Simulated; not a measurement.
# What PBE and PBE0 cost for GaH3Cl

GaH3Cl has 5 atoms, and is taken here as neutral and with spin multiplicity 2. A geometry optimisation at the PBE0-D4/def2-SVP level (65 basis functions) took 17 s, on 1 thread of an AMD EPYC 7R43 (Zen 3). Every run below took under a minute.

Neighbour distances at the start: Ga–H 1.60 Å, Cl–H 1.33 Å. No bond of normal length joins GaH2 and HCl, which come within 3.44 Å. Geometry optimisation, computed with an electronic-structure code. Settings: def2-SVP (65 functions); unrestricted. PBE0-D4 took 17 s on 1 thread of an AMD EPYC 7R43 (Zen 3). Result: energy −2385.98625 hartree, dipole 1.68 D.

Neighbour distances at the start: Ga–H 1.60 Å, Cl–H 1.35 Å. No bond of normal length joins GaH2 and HCl, which come within 2.77 Å. Geometry optimisation, computed with an electronic-structure code. Settings: def2-SVP (65 functions); unrestricted. PBE took 18 s on 1 thread of an Arm Neoverse V1. Result: energy −2385.90632 hartree, dipole 2.26 D.

The PBE0-D4 run was launched with `dft run input.yaml --threads 1 --pin off --max-ram 2048MiB --backend cpu --events-out ev --progress --plain --runs-dir out`.

Times are wall-clock times, each measured once on a host shared with other jobs, which makes it rough. The program was a development build of December 2026, and later builds may differ in speed. Unless noted, its times include a search for a lower state from other starts. Results belong to these settings; their convergence is not shown here.
